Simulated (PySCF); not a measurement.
# How long does ωB97X take for C2H6O2Tl?

C2H6O2Tl has 11 atoms, and is taken here with a charge of +1 and with spin multiplicity 1. A run at the ωB97X level (112 basis functions) needed 12 s in PySCF, on 2 threads of an Arm Neoverse V2, building on an earlier run.

Neighbour distances: Tl–O 2.05 Å, C–O 1.41 Å, C–H 1.10 to 1.11 Å. Single points with forces, run with PySCF 2.14.0. Settings: Tl def2-SVP with ECP60, O def2-SVP, C def2-SVP, H def2-SVP (112 functions); density fitting; started from an earlier run. Hardware for each run: 2 threads of an Arm Neoverse V2.

| Method | Energy (hartree) | HOMO–LUMO gap (eV) | Wall time |
| --- | --- | --- | --- |
| BLYP | −402.19073 | 1.61 | 11 s |
| TPSS | −402.27457 | 1.86 | 14 s |
| HF | −399.93215 | 10.38 | 2.5 s |
| ωB97X | −402.22694 | 8.07 | 12 s |

No ratio to BLYP is drawn for TPSS or ωB97X, because of a start from an earlier run.

The ωB97X run was launched with `OMP_NUM_THREADS=2 python run.py`.

Times are wall-clock times, each measured once on a shared host, where other jobs can slow it. Results belong to these settings; their convergence is not shown here.
